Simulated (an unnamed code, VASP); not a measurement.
# AgTlI2: results and run times by method

The system is a crystal of composition AgTlI2. A relaxation of cell and atoms at the r²SCAN+rVV10 level (4 atoms, 6×6×6 k mesh) finished in 3.0 min in the unnamed code, on 2 threads of an AMD EPYC (Zen 3).

Starting cell: 4 atoms, space group R-3m, edges of 8.128 Å, angles of 31.6°, 32.73 Å³ per atom. Relaxation of cell and atoms, run with the unnamed code. Settings: plane waves to 500 eV with PAW; a 6×6×6 k mesh; no spin polarisation. r²SCAN+rVV10 took 3.0 min on 2 threads of an AMD EPYC (Zen 3). Result: relaxed volume 33.96 Å³/atom, gap 2.21 eV.

The cell is the same as at the start above. Single point with forces and stress, computed with VASP 6.6.1. Settings: plane waves to 500 eV with PAW (Ag, I, Tl_d); a 6×6×6 k mesh; no spin polarisation; PBEsol. Result: gap 1.72 eV, pressure 0.0 GPa.

The r²SCAN+rVV10 run was launched with `dft run input.yaml --threads 2 --pin off --max-ram 2211MiB --backend cpu --events-out ev --progress --plain --runs-dir out`.

Times are wall-clock times, each measured once on a host shared with other jobs, which makes it rough. The times of the unnamed code are those of a development build of December 2026. Gaps are read on the k mesh, which can miss the band edges. Results belong to these settings; their convergence is not shown here.
